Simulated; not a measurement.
# C4H2F3N at 2 levels of theory: results, times and hardware

C4H2F3N (SMILES N#CC=CC(F)(F)F) has 10 atoms, and is taken here as neutral and with spin multiplicity 3, which need not be its ground state. A run at the PBE0/def2-SVPD level (185 basis functions) took 11 s, on 2 threads of an Intel Xeon at 2.7 GHz.

Neighbour distances: C–F 1.33 Å, C–N 1.16 Å, C–C 1.34 to 1.50 Å, C–H 1.09 Å. Single point, run with an electronic-structure code. Settings: def2-SVPD (185 functions); unrestricted. PBE0 took 11 s on 2 threads of an Intel Xeon at 2.7 GHz. Result: energy −506.86377 hartree.

Another geometry was used too. Neighbour distances: C–F 1.34 Å, C–N 1.14 Å, C–C 1.33 to 1.50 Å, C–H 1.08 Å. Single point, run with an electronic-structure code. Settings: def2-SVP (122 functions); unrestricted; no search from other starts. r²SCAN-D4 took 4.5 s on 2 threads of an Intel Xeon at 2.7 GHz. Result: energy −507.11721 hartree.

The PBE0/def2-SVPD run was launched with `dft run input.yaml --threads 2 --pin off --max-ram 4350MiB --events-out events.jsonl --progress --plain --runs-dir runs`.

Times are wall-clock times, each measured once on a shared host, where other jobs can slow it. The program was a development build of December 2026, and later builds may differ in speed. Unless noted, its times include a search for a lower state from other starts. Results belong to these settings; their convergence is not shown here.
